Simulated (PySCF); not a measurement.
# How long does B3LYP take for C5H5BrOSi?

C5H5BrOSi (SMILES O=CC1=CC=C[SiH]1Br) has 13 atoms, and is taken here as neutral and with spin multiplicity 1. A run at the B3LYP/def2-SVP level (159 basis functions) took 16 s in PySCF, on 1 thread of an Intel Xeon Platinum 8259CL (Cascade Lake). Every run below took under a minute.

Neighbour distances include: Si–Br 2.22 Å, Si–C 1.89 Å, C–O 1.21 Å, C–C 1.34 to 1.45 Å. NMR calculation, run with PySCF 2.14.0 (with in-house routines). Settings: pcSseg-1 (192 functions); density fitting; continuum solvent, acetonitrile. mPW1PW91 took 39 s on 1 thread of an Intel Xeon Platinum 8259CL (Cascade Lake). Result: mean C shielding 24.1 ppm, mean H shielding 23.96 ppm, HOMO–LUMO gap 4.43 eV.

The geometry is the same as above. Single point, computed with PySCF 2.14.0 (with in-house routines). Settings: def2-SVP (159 functions); density fitting; continuum solvent, acetonitrile. B3LYP took 16 s on 1 thread of an Intel Xeon Platinum 8259CL (Cascade Lake). Result: energy −3131.86534 hartree, HOMO–LUMO gap 4.06 eV, dipole 4.10 D.

Times are wall-clock times, each measured once on a shared host, where other jobs can slow it. The results hold for the settings shown, and need not be converged.
